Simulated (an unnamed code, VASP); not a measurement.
# BeLu2Se4: results and run times by method

The system is a crystal of composition BeLu2Se4. A relaxation of cell and atoms at the r²SCAN+rVV10 level (7 atoms, 4×4×6 k mesh) took 2.0 h in VASP, with 1 MPI rank on an Intel Xeon.

Starting cell: 7 atoms, space group P4/mmm, edges of 6.584, 6.584 and 3.565 Å, angles of 90°, 22.07 Å³ per atom. Relaxation of cell and atoms, run with VASP 6.6.1. Settings: plane waves to 660 eV with PAW (Be, Lu, Se); a 4×4×6 k mesh; no spin polarisation. r²SCAN+rVV10 took 2.0 h with 1 MPI rank on an Intel Xeon. Result: relaxed volume 22.77 Å³/atom, no gap.

The time of r²SCAN+rVV10 includes a first relaxation with PBE, which took 24 min.

Starting cell: 7 atoms, space group P1, edges of 6.542, 6.616 and 3.644 Å, angles of 89.7°, 90.4° and 89.2°, 22.53 Å³ per atom. Relaxation of cell and atoms, run with the unnamed code. Settings: plane waves to 420 eV with PAW; a 4×4×6 k mesh; no spin polarisation; PBEsol. Result: relaxed volume 24.68 Å³/atom, gap 1.68 eV.

Each step of the r²SCAN+rVV10 run was launched with `mpirun -np 1 vasp_std > vasp.out`.

Each time is the wall time of a single run on a host shared with other jobs, which makes it rough. Gaps are read on the k mesh, which can miss the band edges. The results hold for the settings shown, and need not be converged.
